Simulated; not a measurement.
# C10H22N2Sn: results and run times by method

C10H22N2Sn has 35 atoms, and is taken here with a charge of +1 and with spin multiplicity 2. A run at the PBE0-D4/def2-SVP level (304 basis functions) finished in 23 s, on 4 threads of an Arm Neoverse V2. Every run below took under a minute.

Neighbour distances include: Sn–N 2.06 Å, Sn–C 2.14 to 2.16 Å, C–N 1.46 Å, C–C 1.34 to 1.53 Å. Single points, computed with an electronic-structure code. Settings: def2-SVP (304 functions); unrestricted; no search from other starts; core potential. Each run used 4 threads of an Arm Neoverse V2.

| Method | Energy (hartree) | Wall time | Notes |
| --- | --- | --- | --- |
| PBE-D4 | −716.75557 | 12 s | started from an earlier run |
| PBE0-D4 | −716.82380 | 23 s |  |

No cost ratio is given, since the runs differ in settings.

The PBE0-D4 run was launched with `dft run in.yaml --threads 4 --pin off --events-out ev --progress --plain --max-ram 6963MiB`.

Each time is the wall time of a single run on a host shared with other jobs, which makes it rough. The times of the program are those of a development build of December 2026. The results hold for the settings shown, and need not be converged.
